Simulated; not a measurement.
# SiH2SeO: results and run times by method

SiH2SeO (SMILES O1[SiH2][Se]1) has 5 atoms, and is taken here as neutral and with spin multiplicity 1. A run at the CCSD(T)/def2-TZVPP level (149 basis functions) finished in 33 s, on 2 threads of an Arm Neoverse V1.

Neighbour distances: Si–Se 2.20 Å, Se–O 1.93 Å, Si–O 1.65 Å, Si–H 1.48 Å. Single points, computed with an electronic-structure code. Settings: def2-TZVPP (149 functions). Each one ran with 2 threads of an Arm Neoverse V1.

| Method | Energy (hartree) | Correlation energy (hartree) | HOMO–LUMO gap (eV) | Wall time | Notes |
| --- | --- | --- | --- | --- | --- |
| PBE-D4 | −2766.93193 | – | – | 1.6 s |  |
| r²SCAN-D4 | −2767.44017 | – | – | 4.2 s |  |
| B3LYP-D4 | −2767.57544 | – | – | 2.6 s |  |
| PBE0-D4 | −2767.02804 | – | 4.44 | 2.6 s |  |
| ωB97M-V | −2767.33570 | – | – | 8.5 s |  |
| CCSD(T) | −2765.50356 | −0.66525 | – | 33 s | 15 frozen orbitals |

On like hardware and at like settings, r²SCAN-D4 took about 2.6 times as long as PBE-D4, ωB97M-V about 5.3 times and CCSD(T) about 21 times.

The CCSD(T) run was launched with `dft run in.yaml --threads 2 --pin off --events-out ev --progress --plain --max-ram 4352MiB`.

Each time is the wall time of a single run on a host shared with other jobs, which makes it rough. The times of the program are those of a development build of December 2026. Unless noted, its times include a search for a lower state from other starts. Results belong to these settings; their convergence is not shown here.
